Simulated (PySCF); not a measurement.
# How long does PBE0 take for BSiH3SeF2?

BSiH3SeF2 (SMILES FB(F)[SiH2][SeH]) has 8 atoms, and is taken here as neutral and with spin multiplicity 1. An NMR calculation at the PBE0/pcSseg-1 level (131 basis functions) finished in 19 s in PySCF, on 1 thread of an Arm Neoverse V1. Every run below took under a minute.

Neighbour distances include: Si–Se 2.29 Å, B–Si 1.98 Å, B–F 1.32 Å, Se–H 1.43 Å. NMR calculations, run with PySCF 2.14.0 (with in-house routines). Settings: pcSseg-1 (131 functions); density fitting.

| Method | Mean H shielding (ppm) | HOMO–LUMO gap (eV) | Wall time | Hardware | Notes |
| --- | --- | --- | --- | --- | --- |
| PW91 | 28.43 | 3.42 | 14 s | 1 thread, Arm Neoverse N1 |  |
| PBE0 | 28.47 | 5.53 | 19 s | 1 thread, Arm Neoverse V1 | also field gradients and fields on a grid |

No ratio is drawn from the two times, since the runs differ in hardware and settings.

Times are wall-clock times, each measured once on a shared host, where other jobs can slow it. The results hold for the settings shown, and need not be converged.
